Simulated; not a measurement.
How long does CCSDT(Q) take for CBCl?

CBCl has 3 atoms, and is taken here with a charge of +1 and with spin multiplicity 4, which need not be its ground state. A run at the CCSDT(Q)/cc-pVDZ level (46 basis functions) needed 82 s, on 1 thread of an Intel Xeon at 2.5 GHz. Every run below took under five minutes.

Neighbour distances: B–Cl 1.67 Å, B–C 1.46 Å. Single points, run with an electronic-structure code. Settings: cc-pVDZ (46 functions); unrestricted. Each one ran with 1 thread of an Intel Xeon at 2.5 GHz.

Method    Energy (hartree)  Correlation energy (hartree)  Wall time  Notes
PBE       −522.36733        –                             2.8 s
revPBE    −522.55315        –                             2.8 s
r²SCAN    −522.58664        –                             6.5 s      also forces
HF        −521.64333        –                             3.8 s
B3LYP     −522.65748        –                             3.4 s
PBE0      −522.41343        –                             4.4 s      also forces
r²SCAN0   −522.57738        –                             5.5 s
B2PLYP    −522.43433        –                             4.6 s      7 frozen orbitals
RPA@PBE   −522.05125        −0.43897                      3.7 s      7 frozen orbitals
CCSD(T)   −521.92300        −0.27968                      13 s       7 frozen orbitals; also forces
CCSDT(Q)  −521.92496        −0.28163                      82 s       7 frozen orbitals

No ratio to PBE is drawn for the higher levels, because of different settings or searches for a lower state. CCSDT(Q) lies 1.96 millihartree below CCSD(T). A busy host probably lengthened the runs of HF, PBE0 and RPA@PBE.

The CCSDT(Q) run was launched with:
    dft run in.yaml --threads 1 --pin off --events-out ev --progress --plain --max-ram 2393MiB

Times are wall-clock times, each measured once on a shared host, where other jobs can slow it. The times of the program are those of a development build of December 2026. Unless noted, its times include a search for a lower state from other starts. Results belong to these settings; their convergence is not shown here.
